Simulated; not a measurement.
# CH3NOSi at 11 levels of theory: results, times and hardware

CH3NOSi (SMILES O=C1N[SiH2]1) has 7 atoms, and is taken here as neutral and with spin multiplicity 1. A run at the CCSD(T)/def2-TZVPP level (177 basis functions) needed 31 s, on 2 threads of an Arm Neoverse V2. Every run below took under a minute.

Neighbour distances include: Si–N 1.74 Å, Si–C 1.87 Å, C–O 1.19 Å, C–N 1.36 Å. Single points, run with an electronic-structure code. Each one ran with 2 threads of an Arm Neoverse V2.

| Method | Basis | Energy (hartree) | Correlation energy (hartree) | HOMO–LUMO gap (eV) | Dipole (D) | Wall time | Notes |
| --- | --- | --- | --- | --- | --- | --- | --- |
| BLYP-D4 | def2-TZVPP (177 functions) | −459.40392 | – | 3.68 | – | 1.4 s |  |
| revPBE-D4 | def2-TZVPP (177 functions) | −459.34008 | – | 3.73 | – | 1.4 s |  |
| B97M-V | def2-TZVPP (177 functions) | −459.32381 | – | 4.17 | – | 7.0 s |  |
| r²SCAN-D4 | def2-TZVPP (177 functions) | −459.31589 | – | 4.20 | 3.55 | 3.4 s | also forces |
| HSE06-D4 | def2-TZVPP (177 functions) | −459.10619 | – | 5.01 | – | 2.3 s |  |
| PBE0-D4 | def2-TZVPP (177 functions) | −459.12089 | – | 5.78 | – | 1.6 s |  |
| r²SCANh-D4 | def2-TZVPP (177 functions) | −459.30174 | – | 4.96 | – | 3.6 s |  |
| B2PLYP | def2-TZVPP (177 functions) | −459.18452 | – | – | – | 3.4 s | 8 frozen orbitals |
| MP2 | def2-QZVPP (331 functions) | −458.67611 | −0.75705 | – | – | 10 s | 8 frozen orbitals |
| RPA@PBE | def2-TZVPP (177 functions) | −458.97412 | −1.12773 | – | – | 3.8 s | 8 frozen orbitals |
| CCSD(T) | def2-TZVPP (177 functions) | −458.65797 | −0.75567 | – | – | 31 s | 8 frozen orbitals |

With matching settings and hardware, B2PLYP/def2-TZVPP took about 2.5 times as long as BLYP-D4/def2-TZVPP, RPA@PBE/def2-TZVPP about 2.8 times and CCSD(T)/def2-TZVPP about 23 times. No ratio to BLYP-D4/def2-TZVPP is drawn for r²SCAN-D4/def2-TZVPP or MP2/def2-QZVPP, since the runs differ in settings.

The CCSD(T)/def2-TZVPP run was launched with `dft run in.yaml --threads 2 --pin off --events-out ev --progress --plain --max-ram 4352MiB`.

Each time is the wall time of a single run on a shared host, where other jobs can slow it. The program was a development build of December 2026, and later builds may differ in speed. Unless noted, its times include a search for a lower state from other starts. Results belong to these settings; their convergence is not shown here.
